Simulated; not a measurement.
# How long does r²SCAN take for C2H5N?

C2H5N (SMILES C=[NH+][CH2-]) has 8 atoms, and is taken here as neutral and with spin multiplicity 1. A run at the r²SCAN-D4/def2-SVP level (67 basis functions) took 0.68 s, on 2 threads of an Intel Xeon Platinum 8375C (Ice Lake).

Neighbour distances: C–N 1.32 Å, N–H 1.02 Å, C–H 1.07 Å. Single points, run with an electronic-structure code. Hardware for each run: 2 threads of an Intel Xeon Platinum 8375C (Ice Lake).
- r²SCAN-D4 (def2-SVP, 67 functions; no search from other starts): 0.68 s; energy −133.70838 hartree
- HF (STO-3G, 20 functions): 0.08 s; energy −131.28495 hartree

No ratio is drawn from the two times, since the runs differ in settings.

The r²SCAN-D4/def2-SVP run was launched with `dft run input.yaml --threads 2 --pin off --max-ram 4350MiB --events-out events.jsonl --progress --plain --runs-dir runs`.

Each time is the wall time of a single run on a host shared with other jobs, which makes it rough. The program was a development build of December 2026, and later builds may differ in speed. Unless noted, its times include a search for a lower state from other starts. Results belong to these settings; their convergence is not shown here.
